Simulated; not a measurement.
# How long does CCSD(T) take for C4H7GeNSi?

C4H7GeNSi (SMILES N#CC1=C[CH2][GeH2][SiH2]1) has 14 atoms, and is taken here as neutral and with spin multiplicity 1. A run at the CCSD(T)/def2-SVP level (155 basis functions) needed 41 s, on 4 threads of an Arm Neoverse V1. Every run below took under a minute.

Neighbour distances include: Ge–Si 2.37 Å, Ge–C 1.99 Å, Si–C 1.90 Å, C–N 1.17 Å. Single points, run with an electronic-structure code. Each one ran with 4 threads of an Arm Neoverse V1.
- MP2 (def2-TZVPP, 343 functions; 19 frozen orbitals): 13 s; energy −2575.55603 hartree, correlation energy −1.19645 hartree
- CCSD(T) (def2-SVP, 155 functions; 19 frozen orbitals): 41 s; energy −2574.85201 hartree, correlation energy −1.09280 hartree

No cost ratio is given, since the runs differ in settings.

Another geometry was used too. Neighbour distances include: Ge–Si 2.34 Å, Ge–C 2.00 Å, Si–C 1.90 Å, C–N 1.15 Å. Single point, run with an electronic-structure code. Settings: def2-SVP (155 functions); no search from other starts. r²SCAN-D4 took 2.5 s on 4 threads of an Arm Neoverse V1. Result: energy −2577.18912 hartree.

The CCSD(T)/def2-SVP run was launched with `dft run input.yaml --threads 4 --pin off --max-ram 7830MiB --events-out events.jsonl --progress --plain --runs-dir runs`.

Times are wall-clock times, each measured once on a host shared with other jobs, which makes it rough. The program was a development build of December 2026, and later builds may differ in speed. Unless noted, its times include a search for a lower state from other starts. Results belong to these settings; their convergence is not shown here.
